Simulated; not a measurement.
# The cost of calculations on GaAlGeH3F

GaAlGeH3F has 7 atoms, and is taken here as neutral and with spin multiplicity 1. A run at the r²SCAN-D4/def2-SVP level (111 basis functions) took 1.1 s, on 2 threads of an Intel Xeon 6975P-C (Granite Rapids).

Neighbour distances: Al–Ge 2.46 Å, Ga–F 1.92 Å, Ge–H 1.67 Å, Al–H 1.57 to 1.65 Å. No bond of normal length joins AlGeH3 and GaF, which come within 2.38 Å. Single points, computed with an electronic-structure code. Each run used 2 threads of an Intel Xeon 6975P-C (Granite Rapids).
- r²SCAN-D4 (def2-SVP, 111 functions; no search from other starts): 1.1 s; energy −4345.18652 hartree, HOMO–LUMO gap 2.44 eV
- HF (STO-3G, 53 functions): 0.94 s; energy −4291.27548 hartree

No cost ratio is given, since the runs differ in settings.

The r²SCAN-D4/def2-SVP run was launched with `dft run input.yaml --threads 2 --pin off --max-ram 4350MiB --events-out events.jsonl --progress --plain --runs-dir runs`.

Each time is the wall time of a single run on a host shared with other jobs, which makes it rough. The program was a development build of December 2026, and later builds may differ in speed. Unless noted, its times include a search for a lower state from other starts. Results belong to these settings; their convergence is not shown here.
